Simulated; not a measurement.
Timings for Sr2Pd2Al: PBE, r²SCAN and more

The system is a crystal of composition Sr2Pd2Al. A relaxation of cell and atoms at the r²SCAN level (10 atoms, 5×5×5 k mesh) took 73 s, on 4 threads of an AMD EPYC 9R14 (Zen 4). Every run below took under five minutes.

Starting cell: 10 atoms, space group Fdd2, edges of 8.357, 6.021 and 9.371 Å, angles of 61.3°, 39.2° and 79.5°, 24.52 Å³ per atom. Relaxations of cell and atoms, run with an electronic-structure code. Settings: a 5×5×5 k mesh; no spin polarisation. Each one ran with 4 threads of an AMD EPYC 9R14 (Zen 4).

Method  Basis                         Relaxed volume (Å³/atom)  Gap (eV)  Wall time
PBE     PAW (an earlier set), 420 eV  25.13                     none      41 s
PBEsol  PAW (an earlier set), 420 eV  23.87                     none      40 s
r²SCAN  PAW (an earlier set), 500 eV  24.68                     none      73 s

No ratio to PBE is drawn for r²SCAN, since the runs differ in settings.

The r²SCAN run was launched with:
    dft run input.yaml --threads 4 --pin off --max-ram 10240MiB --backend cpu --events-out ev --progress --plain --runs-dir out

Times are wall-clock times, each measured once on a host shared with other jobs, which makes it rough. The times of the program are those of a development build of December 2026. The results hold for the settings shown, and need not be converged.
